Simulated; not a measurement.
# How long does r²SCAN take for KGeNO?

KGeNO has 4 atoms, and is taken here as neutral and with spin multiplicity 1. A run at the r²SCAN-D4/def2-SVP level (84 basis functions) needed 3.3 s, on 1 thread of an Arm Neoverse V1. Every run below took under ten seconds.

Neighbour distances: K–Ge 3.11 Å, Ge–N 1.65 Å, K–N 2.76 Å, N–O 1.27 Å. Single points, run with an electronic-structure code. Hardware for each run: 1 thread of an Arm Neoverse V1.
- r²SCAN-D4 (def2-SVP, 84 functions; no search from other starts): 3.3 s; energy −2806.32634 hartree
- HF (STO-3G, 41 functions): 0.44 s; energy −2772.33889 hartree

No ratio is drawn from the two times, since the runs differ in settings.

The r²SCAN-D4/def2-SVP run was launched with `dft run input.yaml --threads 1 --pin off --max-ram 2610MiB --events-out events.jsonl --progress --plain --runs-dir runs`.

Times are wall-clock times, each measured once on a host shared with other jobs, which makes it rough. The times of the program are those of a development build of December 2026. Unless noted, its times include a search for a lower state from other starts. Results belong to these settings; their convergence is not shown here.
